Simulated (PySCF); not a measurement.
The cost of calculations on C2H2F3P

C2H2F3P (SMILES [H]P=CC(F)(F)F) has 8 atoms, and is taken here as neutral and with spin multiplicity 1. An NMR calculation at the PBE0/pcSseg-1 level (119 basis functions) needed 8.9 s in PySCF, on 1 thread of an Arm Neoverse V2. Every run below took under a minute.

Neighbour distances include: C–P 1.67 Å, C–F 1.34 to 1.35 Å, C–C 1.48 Å, P–H 1.40 Å. NMR calculations with field gradients, run with PySCF 2.14.0 (with in-house routines). Settings: density fitting. Hardware for each run: 1 thread of an Arm Neoverse V2.

Method  Basis                          Mean C shielding (ppm)  Mean H shielding (ppm)  HOMO–LUMO gap (eV)  Wall time  Notes
PBE0    pcSseg-1 (119 functions)       26.6                    23.46                   5.92                8.9 s
WP04    6-311+G(2d,p) (182 functions)  21.7                    24.65                   4.87                18 s       continuum solvent, chloroform; also a triplet excitation

No cost ratio is given, since the runs differ in settings.

Each time is the wall time of a single run on a host shared with other jobs, which makes it rough. The results hold for the settings shown, and need not be converged.
